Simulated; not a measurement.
# The cost of calculations on Na2Te

Na2Te has 3 atoms, and is taken here with a charge of +1 and with spin multiplicity 2. A run at the CCSD(T)/def2-TZVPP level (114 basis functions) finished in 13 s, on 4 threads of an Arm Neoverse V2, building on an earlier run.

Neighbour distances: Na–Te 2.93 Å. Single points, computed with an electronic-structure code. Settings: unrestricted; no search from other starts; core potential; started from an earlier run. Hardware for each run: 4 threads of an Arm Neoverse V2.

| Method | Basis | Energy (hartree) | Correlation energy (hartree) | Wall time | Notes |
| --- | --- | --- | --- | --- | --- |
| PBE-D4 | def2-TZVP (114 functions) | −592.24486 | – | 1.8 s |  |
| B97M-V | def2-TZVP (114 functions) | −592.39489 | – | 9.5 s |  |
| r²SCAN-D4 | def2-TZVP (114 functions) | −592.53550 | – | 4.4 s |  |
| HSE06-D4 | def2-TZVP (114 functions) | −592.28623 | – | 4.1 s |  |
| r²SCANh-D4 | def2-TZVP (114 functions) | −592.52013 | – | 7.0 s |  |
| ωB97M-V | def2-TZVP (114 functions) | −592.43364 | – | 17 s |  |
| B2PLYP | def2-TZVP (114 functions) | −592.17565 | – | 8.5 s | 6 frozen orbitals; also forces |
| MP2 | def2-TZVP (114 functions) | −591.40236 | −0.76366 | 1.1 s | 6 frozen orbitals |
| RPA@PBE | def2-TZVP (114 functions) | −591.66491 | −1.04508 | 2.7 s | 6 frozen orbitals |
| CCSD(T) | def2-TZVPP (114 functions) | −591.40727 | −0.76856 | 13 s | 6 frozen orbitals |

No ratio to PBE-D4/def2-TZVP is drawn for the higher levels, because of different settings or a start from an earlier run.

The CCSD(T)/def2-TZVPP run was launched with `dft run in.yaml --threads 4 --pin off --events-out ev --progress --plain --max-ram 3916MiB`.

Times are wall-clock times, each measured once on a host shared with other jobs, which makes it rough. The times of the program are those of a development build of December 2026. Results belong to these settings; their convergence is not shown here.
